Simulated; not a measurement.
# Timings for H2TeSe: PBE, CCSD(T) and more

H2TeSe has 4 atoms, and is taken here as neutral and with spin multiplicity 1. A run at the CCSD(T)/def2-TZVPP level (126 basis functions) needed 29 s, on 2 threads of an Arm Neoverse V1. Every run below took under a minute.

Neighbour distances: Te–Se 2.51 Å, Te–H 1.66 Å, Se–H 1.47 Å. Single points, run with an electronic-structure code. Settings: def2-TZVPP (126 functions); core potential. Each one ran with 2 threads of an Arm Neoverse V1.
- PBE-D4: 1.6 s; energy −2670.42711 hartree
- r²SCAN-D4: 3.5 s; energy −2670.88548 hartree
- B3LYP-D4: 1.9 s; energy −2670.92640 hartree
- PBE0-D4: 2.2 s; energy −2670.52139 hartree, HOMO–LUMO gap 4.74 eV
- ωB97M-V: 7.0 s; energy −2670.62117 hartree
- CCSD(T) (13 frozen orbitals): 29 s; energy −2668.77460 hartree, correlation energy −0.75132 hartree

With matching settings and hardware, r²SCAN-D4 took about 2.2 times as long as PBE-D4, ωB97M-V about 4.5 times and CCSD(T) about 18 times.

The CCSD(T) run was launched with `dft run in.yaml --threads 2 --pin off --events-out ev --progress --plain --max-ram 4352MiB`.

Each time is the wall time of a single run on a host shared with other jobs, which makes it rough. The times of the program are those of a development build of December 2026. Unless noted, its times include a search for a lower state from other starts. Results belong to these settings; their convergence is not shown here.
